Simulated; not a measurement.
Timings for C2H3GaZn: HF and r²SCAN

C2H3GaZn (SMILES [ZnH][CH]=[CH][Ga]) has 7 atoms, and is taken here as neutral and with spin multiplicity 1. A run at the r²SCAN-D4/def2-SVP level (106 basis functions) finished in 3.3 s, on 2 threads of an Intel Xeon at 2.5 GHz (Skylake/Cascade Lake). Every run below took under ten seconds.

Neighbour distances include: Ga–C 2.12 Å, Zn–C 1.97 Å, C–C 1.34 Å, Zn–H 1.55 Å. Single points, run with an electronic-structure code. Each one ran with 2 threads of an Intel Xeon at 2.5 GHz (Skylake/Cascade Lake).

Method     Basis                     Energy (hartree)  Wall time  Notes
r²SCAN-D4  def2-SVP (106 functions)  −3781.55044       3.3 s      no search from other starts
HF         STO-3G (49 functions)     −3734.51825       9.0 s

No ratio is drawn from the two times, since the runs differ in settings.

The r²SCAN-D4/def2-SVP run was launched with:
    dft run input.yaml --threads 2 --pin off --max-ram 4350MiB --events-out events.jsonl --progress --plain --runs-dir runs

Each time is the wall time of a single run on a shared host, where other jobs can slow it. The program was a development build of December 2026, and later builds may differ in speed. Unless noted, its times include a search for a lower state from other starts. The results hold for the settings shown, and need not be converged.
